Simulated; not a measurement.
# What HF and r²SCAN cost for CH2FGe

CH2FGe (SMILES F[C+]=[GeH2]) has 5 atoms, and is taken here with a charge of +1 and with spin multiplicity 1. A run at the r²SCAN-D4/def2-SVP level (70 basis functions) finished in 2.8 s, on 1 thread of an AMD EPYC (Zen 3). Every run below took under ten seconds.

Neighbour distances: Ge–C 1.85 Å, C–F 1.24 Å, Ge–H 1.52 Å. Single points, run with an electronic-structure code. Hardware for each run: 1 thread of an AMD EPYC (Zen 3).

| Method | Basis | Energy (hartree) | Wall time | Notes |
| --- | --- | --- | --- | --- |
| r²SCAN-D4 | def2-SVP (70 functions) | −2215.24914 | 2.8 s | no search from other starts |
| HF | STO-3G (30 functions) | −2188.01169 | 0.51 s |  |

No ratio is drawn from the two times, since the runs differ in settings.

The r²SCAN-D4/def2-SVP run was launched with `dft run input.yaml --threads 1 --pin off --max-ram 2610MiB --events-out events.jsonl --progress --plain --runs-dir runs`.

Each time is the wall time of a single run on a shared host, where other jobs can slow it. The program was a development build of December 2026, and later builds may differ in speed. Unless noted, its times include a search for a lower state from other starts. Results belong to these settings; their convergence is not shown here.
